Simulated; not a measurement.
# Tl2SnF3 at 2 levels of theory: results, times and hardware

The system is a crystal of composition Tl2SnF3. A run at the r²SCAN level (6 atoms, 12×12×12 k mesh) took 5.7 min, on 1 thread of an Intel Xeon Platinum 8375C (Ice Lake). Every run below took under ten minutes.

Cell: 6 atoms, space group R-3m, edges of 11.752 Å, angles of 18.2°, 23.16 Å³ per atom. Single points with forces, stress, bands on a path, DOS, Bader charges, populations and fields on a grid, computed with an electronic-structure code. Settings: a 12×12×12 k mesh; no spin polarisation. Hardware for each run: 1 thread of an Intel Xeon Platinum 8375C (Ice Lake).

| Method | Basis | Gap (eV) | Pressure (GPa) | Largest force (eV/Å) | Wall time |
| --- | --- | --- | --- | --- | --- |
| PBE | PAW, 420 eV | none | 0.0 | 0.001 | 3.3 min |
| r²SCAN | PAW, 500 eV | none | −2.2 | 0.121 | 5.7 min |

No ratio is drawn from the two times, since the runs differ in settings.

The r²SCAN run was launched with `dft run input.yaml --threads 1 --pin off --max-ram 2560MiB --backend cpu --events-out ev --progress --plain --runs-dir out`.

Times are wall-clock times, each measured once on a shared host, where other jobs can slow it. The times of the program are those of a development build of December 2026. Results belong to these settings; their convergence is not shown here.
